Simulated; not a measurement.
# The cost of calculations on Mg6N3

Mg6N3 has 9 atoms, and is taken here as neutral and with spin multiplicity 2. A run at the RPA@PBE/def2-TZVP level (285 basis functions) needed 20 s, on 4 threads of an Intel Xeon Platinum 8488C (Sapphire Rapids), building on an earlier run. Every run below took under five minutes.

Neighbour distances: Mg–Mg 2.96 to 3.38 Å, Mg–N 1.95 to 2.59 Å, N–N 1.19 Å. Single points, run with an electronic-structure code. Settings: def2-TZVP (285 functions); unrestricted; no search from other starts; started from an earlier run.

| Method | Energy (hartree) | Correlation energy (hartree) | Dipole (D) | Wall time | Hardware | Notes |
| --- | --- | --- | --- | --- | --- | --- |
| PBE-D4 | −1363.93179 | – | 0.29 | 8.5 s | 4 threads, Intel Xeon Platinum 8488C (Sapphire Rapids) | also forces |
| r²SCAN-D4 | −1364.58734 | – | – | 18 s | 4 threads, Intel Xeon Platinum 8488C (Sapphire Rapids) |  |
| HF | −1361.06708 | – | – | 82 s | 4 threads, Intel Xeon Platinum 8488C (Sapphire Rapids) |  |
| B3LYP-D4 | −1364.94226 | – | – | 25 s | 4 threads, Intel Xeon Platinum 8488C (Sapphire Rapids) |  |
| PBE0-D4 | −1364.00831 | – | – | 26 s | 4 threads, Intel Xeon Platinum 8488C (Sapphire Rapids) |  |
| MP2 | −1362.80374 | −1.73663 | – | 24 s | 4 threads, Intel Xeon Platinum 8488C (Sapphire Rapids) | 9 frozen orbitals |
| MP2 | −1362.80374 | −1.73663 | – | 12 s | 1 × NVIDIA H100 + 2 threads, AMD EPYC 7R13 (Zen 3) | 9 frozen orbitals |
| RPA@PBE | −1363.70572 | −2.78392 | – | 20 s | 4 threads, Intel Xeon Platinum 8488C (Sapphire Rapids) | 9 frozen orbitals |

No ratio to PBE-D4 is drawn for the higher levels, since the runs differ in hardware or settings. ⟨S²⟩ of the unrestricted determinant reaches 3.06, against 0.75 for a pure spin state.

The RPA@PBE run was launched with `dft run in.yaml --threads 4 --pin off --events-out ev --progress --plain --max-ram 4787MiB`.

Each time is the wall time of a single run on a shared host, where other jobs can slow it. Other jobs may have used the GPU too. The times of the program are those of a development build of December 2026. Results belong to these settings; their convergence is not shown here.
